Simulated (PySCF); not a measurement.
# C6H11NOSi at 2 levels of theory: results, times and hardware

C6H11NOSi (SMILES CC(C)c1cnc([SiH3])o1) has 20 atoms, and is taken here as neutral and with spin multiplicity 1. An NMR calculation at the ωB97X/def2-SVP level (185 basis functions) took 33 s in PySCF, on 1 thread of an Arm Neoverse V2. Every run below took under a minute.

Neighbour distances include: Si–C 1.85 Å, C–O 1.35 Å, C–N 1.33 to 1.36 Å, C–C 1.36 to 1.53 Å. NMR calculation, run with PySCF 2.14.0 (with in-house routines). Settings: def2-SVP (185 functions); density fitting. ωB97X took 33 s on 1 thread of an Arm Neoverse V2. Result: mean C shielding 110.7 ppm, mean H shielding 29.04 ppm, HOMO–LUMO gap 10.89 eV.

The geometry is the same as above. Single point, run with PySCF 2.14.0 (with in-house routines). Settings: cc-pVDZ (185 functions); density fitting. LC-ωPBE took 32 s on 1 thread of an Arm Neoverse V2. Result: energy −654.38529 hartree, HOMO–LUMO gap 11.29 eV, dipole 2.24 D.

Each time is the wall time of a single run on a shared host, where other jobs can slow it. Results belong to these settings; their convergence is not shown here.
